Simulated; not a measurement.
# The cost of calculations on TiSiO4

The system is a crystal of composition TiSiO4. A run at the HSE06 level (12 atoms, 4×4×4 k mesh) finished in 26 s, on 8 threads of an Intel Xeon 6975P-C (Granite Rapids).

Cell: 12 atoms, space group Cmcm, edges of 4.786, 4.786 and 6.185 Å, angles of 90°, 90° and 112.6°, 10.90 Å³ per atom. Single points with forces and stress, computed with an electronic-structure code. Settings: plane waves to 420 eV with PAW (an earlier set); no spin polarisation.

| Method | k mesh | Gap (eV) | Pressure (GPa) | Largest force (eV/Å) | Wall time | Hardware |
| --- | --- | --- | --- | --- | --- | --- |
| PBEsol | 6×6×4 | 1.68 | 0.0 | 0.001 | 11 s | 4 threads, Intel Xeon at 2.6 GHz (Ice Lake) |
| HSE06 | 4×4×4 | 3.31 | −2.1 | 0.332 | 26 s | 8 threads, Intel Xeon 6975P-C (Granite Rapids) |

No cost ratio is given, since the runs differ in hardware and settings.

The HSE06 run was launched with `dft run input.yaml --threads 8 --pin off --max-ram 22528MiB --backend cpu --events-out ev --progress --plain --runs-dir out`.

Times are wall-clock times, each measured once on a shared host, where other jobs can slow it. The program was a development build of December 2026, and later builds may differ in speed. Gaps are read on the k mesh, which can miss the band edges. The results hold for the settings shown, and need not be converged.
